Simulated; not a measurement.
# How long does r²SCAN take for Cs2MgH4?

The system is a crystal of composition Cs2MgH4. A relaxation of cell and atoms at the r²SCAN+rVV10 level (7 atoms, 6×6×6 k mesh) took 95 s, on 4 threads of an Arm Neoverse V1.

Starting cell: 7 atoms, space group I-42m, edges of 6.764 Å, angles of 119.4°, 119.4° and 91°, 31.53 Å³ per atom. Relaxation of cell and atoms, computed with an electronic-structure code. Further output: fields on a grid. Settings: plane waves to 500 eV with PAW; a 6×6×6 k mesh; no spin polarisation. r²SCAN+rVV10 took 95 s on 4 threads of an Arm Neoverse V1. Result: relaxed volume 31.68 Å³/atom, gap 3.89 eV.

Starting cell: 7 atoms, space group I-42m, edges of 6.386 Å, angles of 132.9°, 132.9° and 68.8°, 19.59 Å³ per atom. Relaxation of cell and atoms, run with an electronic-structure code. Settings: plane waves to 420 eV with PAW; a 6×6×6 k mesh; no spin polarisation. PBEsol took 43 s on 4 threads of an Arm Neoverse V1. Result: relaxed volume 31.53 Å³/atom, gap 3.66 eV.

The r²SCAN+rVV10 run was launched with `dft run input.yaml --threads 4 --pin off --max-ram 4608MiB --backend cpu --events-out ev --progress --plain --runs-dir out`.

Each time is the wall time of a single run on a shared host, where other jobs can slow it. The program was a development build of December 2026, and later builds may differ in speed. Gaps are read on the k mesh, which can miss the band edges. Results belong to these settings; their convergence is not shown here.
